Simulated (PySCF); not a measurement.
CH4Pb: results and run times by method

CH4Pb has 6 atoms, and is taken here as neutral and with spin multiplicity 1. A run at the B3LYP level (60 basis functions) finished in 1.6 s in PySCF, on 2 threads of an Arm Neoverse V1, building on an earlier run. Every run below took under ten seconds.

Neighbour distances: Pb–C 2.33 Å, Pb–H 1.89 Å, C–H 1.11 Å. Single points with forces, computed with PySCF 2.14.0. Settings: Pb def2-SVP with ECP60, C def2-SVP, H def2-SVP (60 functions); density fitting; started from an earlier run. Each one ran with 2 threads of an Arm Neoverse V1.

Method  Energy (hartree)  HOMO–LUMO gap (eV)  Dipole (D)  Wall time
r²SCAN  −233.36876        2.41                1.10        2.5 s
HF      −231.95264        8.56                1.19        0.60 s
B3LYP   −233.38397        3.26                1.13        1.6 s
PBE0    −233.25562        3.72                1.10        1.6 s

No ratio to r²SCAN is drawn for B3LYP or PBE0, because of a start from an earlier run.

The B3LYP run was launched with:
    OMP_NUM_THREADS=2 python run.py

Each time is the wall time of a single run on a shared host, where other jobs can slow it. Results belong to these settings; their convergence is not shown here.
